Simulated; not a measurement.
# Timings for C2H6AlNS: LDA, CCSD(T) and more

C2H6AlNS has 11 atoms, and is taken here as neutral and with spin multiplicity 1. A run at the CCSD(T)/def2-TZVPP level (261 basis functions) needed 2.3 min, on 4 threads of an Arm Neoverse V1. Every run below took under five minutes.

Neighbour distances include: Al–S 2.29 Å, C–S 1.79 Å, Al–C 2.05 Å, C–N 1.28 to 1.47 Å. Single points, run with an electronic-structure code. Each run used 4 threads of an Arm Neoverse V1.

| Method | Basis | Energy (hartree) | Correlation energy (hartree) | HOMO–LUMO gap (eV) | Dipole (D) | Wall time | Notes |
| --- | --- | --- | --- | --- | --- | --- | --- |
| LDA | def2-TZVPP (261 functions) | −771.64667 | – | 1.91 | – | 1.6 s |  |
| BLYP-D4 | def2-TZVPP (261 functions) | −775.22362 | – | 2.02 | – | 2.4 s |  |
| B97M-V | def2-TZVPP (261 functions) | −775.10033 | – | 2.58 | – | 11 s |  |
| r²SCAN-D4 | def2-TZVPP (261 functions) | −775.12993 | – | 2.41 | 6.91 | 6.0 s | also forces |
| BHLYP-D4 | def2-TZVPP (261 functions) | −775.19001 | – | 6.38 | – | 3.6 s |  |
| HSE06-D4 | def2-TZVPP (261 functions) | −774.83371 | – | 3.38 | – | 3.9 s |  |
| PBE0-D4 | def2-TZVPP (261 functions) | −774.85526 | – | 4.16 | – | 3.6 s |  |
| PBE-QIDH | def2-TZVPP (261 functions) | −774.65190 | – | – | – | 7.0 s | 13 frozen orbitals |
| MP2 | def2-QZVPP (491 functions) | −774.06323 | −0.84119 | – | – | 26 s | 13 frozen orbitals |
| RPA@PBE | def2-TZVPP (261 functions) | −774.46337 | −1.33251 | – | – | 6.0 s | 13 frozen orbitals |
| CCSD(T) | def2-TZVPP (261 functions) | −774.07071 | −0.87323 | – | – | 2.3 min | 13 frozen orbitals |

With matching settings and hardware, PBE-QIDH/def2-TZVPP took about 4.4 times as long as LDA/def2-TZVPP, RPA@PBE/def2-TZVPP about 3.7 times and CCSD(T)/def2-TZVPP about 87 times. No ratio to LDA/def2-TZVPP is drawn for r²SCAN-D4/def2-TZVPP or MP2/def2-QZVPP, since the runs differ in settings.

The CCSD(T)/def2-TZVPP run was launched with `dft run in.yaml --threads 4 --pin off --events-out ev --progress --plain --max-ram 10444MiB`.

Each time is the wall time of a single run on a shared host, where other jobs can slow it. The times of the program are those of a development build of December 2026. Unless noted, its times include a search for a lower state from other starts. Results belong to these settings; their convergence is not shown here.
